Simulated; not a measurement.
# How long does PBE0 take for C3H8N2Si3?

C3H8N2Si3 has 16 atoms, and is taken here as neutral and with spin multiplicity 3, which need not be its ground state. A run at the PBE0/def2-SVPD level (236 basis functions) finished in 17 s, on 4 threads of an Arm Neoverse V2. Every run below took under a minute.

Neighbour distances include: Si–Si 2.62 Å, Si–N 1.75 to 1.78 Å, Si–C 1.87 to 1.89 Å, C–N 1.16 Å. Single point, computed with an electronic-structure code. Settings: def2-SVPD (236 functions); unrestricted. PBE0 took 17 s on 4 threads of an Arm Neoverse V2. Result: energy −1095.93316 hartree.

Another geometry was used too. Neighbour distances include: Si–Si 2.71 Å, Si–N 1.73 to 1.76 Å, Si–C 1.87 to 1.90 Å, C–N 1.15 Å. Single point, run with an electronic-structure code. Settings: def2-SVP (164 functions); unrestricted; no search from other starts. r²SCAN-D4 took 6.3 s on 4 threads of an Arm Neoverse V2. Result: energy −1096.33741 hartree.

The PBE0/def2-SVPD run was launched with `dft run input.yaml --threads 4 --pin off --max-ram 7830MiB --events-out events.jsonl --progress --plain --runs-dir runs`.

Times are wall-clock times, each measured once on a host shared with other jobs, which makes it rough. The times of the program are those of a development build of December 2026. Unless noted, its times include a search for a lower state from other starts. The results hold for the settings shown, and need not be converged.
